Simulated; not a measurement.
# How long does CCSD(T) take for CH9NSn?

CH9NSn has 12 atoms, and is taken here as neutral and with spin multiplicity 1. A run at the CCSD(T)/def2-TZVPP level (238 basis functions) finished in 2.5 min, on 4 threads of an Arm Neoverse V1.

Neighbour distances include: Sn–N 2.18 Å, C–N 1.46 Å, Sn–H 1.70 to 1.74 Å, N–H 1.02 to 1.25 Å. No bond of normal length joins CH8NSn and H, which come within 1.09 Å. The geometry comes from a search for a transition state. Single points, computed with an electronic-structure code. Settings: core potential. Each run used 4 threads of an Arm Neoverse V1.

| Method | Basis | Energy (hartree) | Correlation energy (hartree) | HOMO–LUMO gap (eV) | Wall time | Notes |
| --- | --- | --- | --- | --- | --- | --- |
| BLYP-D4 | def2-TZVPP (238 functions) | −312.40362 | – | – | 2.0 s |  |
| PBE-D4 | def2-TZVPP (238 functions) | −312.36741 | – | – | 1.8 s |  |
| B97M-V | def2-TZVPP (238 functions) | −312.49914 | – | – | 8.5 s |  |
| r²SCAN-D4 | def2-TZVPP (238 functions) | −312.52140 | – | – | 3.8 s |  |
| B3LYP-D4 | def2-TZVPP (238 functions) | −312.59732 | – | – | 2.2 s |  |
| PBE0-D4 | def2-TZVPP (238 functions) | −312.38939 | – | 5.88 | 2.5 s |  |
| ωB97M-V | def2-TZVPP (238 functions) | −312.37418 | – | – | 8.0 s |  |
| PBE-QIDH | def2-TZVPP (238 functions) | −312.17254 | – | – | 4.9 s | 6 frozen orbitals |
| MP2 | def2-QZVPP (466 functions) | −311.84004 | −1.02263 | – | 20 s | 6 frozen orbitals |
| RPA@PBE | def2-TZVPP (238 functions) | −312.02570 | −1.26611 | – | 5.5 s | 6 frozen orbitals |
| CCSD(T) | def2-TZVPP (238 functions) | −311.65428 | −0.84435 | – | 2.5 min | 6 frozen orbitals |

With matching settings and hardware, PBE-QIDH/def2-TZVPP took about 2.7 times as long as PBE-D4/def2-TZVPP, RPA@PBE/def2-TZVPP about 3.1 times and CCSD(T)/def2-TZVPP about 84 times. No ratio to PBE-D4/def2-TZVPP is drawn for MP2/def2-QZVPP, since the runs differ in settings.

The CCSD(T)/def2-TZVPP run was launched with `dft run in.yaml --threads 4 --pin off --events-out ev --progress --plain --max-ram 9574MiB`.

Times are wall-clock times, each measured once on a shared host, where other jobs can slow it. The times of the program are those of a development build of December 2026. Unless noted, its times include a search for a lower state from other starts. Results belong to these settings; their convergence is not shown here.
